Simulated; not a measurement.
# Timings for AlSiPH3: HF and r²SCAN

AlSiPH3 (SMILES [AlH+][Si]P) has 6 atoms, and is taken here with a charge of +1 and with spin multiplicity 1. A run at the r²SCAN-D4/def2-SVP level (69 basis functions) finished in 0.64 s, on 2 threads of an Intel Xeon 6975P-C (Granite Rapids).

Neighbour distances: Si–P 2.29 Å, Al–Si 2.43 Å, P–H 1.40 to 1.41 Å, Al–H 1.57 Å. Single points, computed with an electronic-structure code. Each one ran with 2 threads of an Intel Xeon 6975P-C (Granite Rapids).
- r²SCAN-D4 (def2-SVP, 69 functions; no search from other starts): 0.64 s; energy −874.37292 hartree, HOMO–LUMO gap 1.22 eV
- HF (STO-3G, 30 functions): 0.10 s; energy −863.06842 hartree

No cost ratio is given, since the runs differ in settings.

The r²SCAN-D4/def2-SVP run was launched with `dft run input.yaml --threads 2 --pin off --max-ram 4350MiB --events-out events.jsonl --progress --plain --runs-dir runs`.

Each time is the wall time of a single run on a host shared with other jobs, which makes it rough. The times of the program are those of a development build of December 2026. Unless noted, its times include a search for a lower state from other starts. Results belong to these settings; their convergence is not shown here.
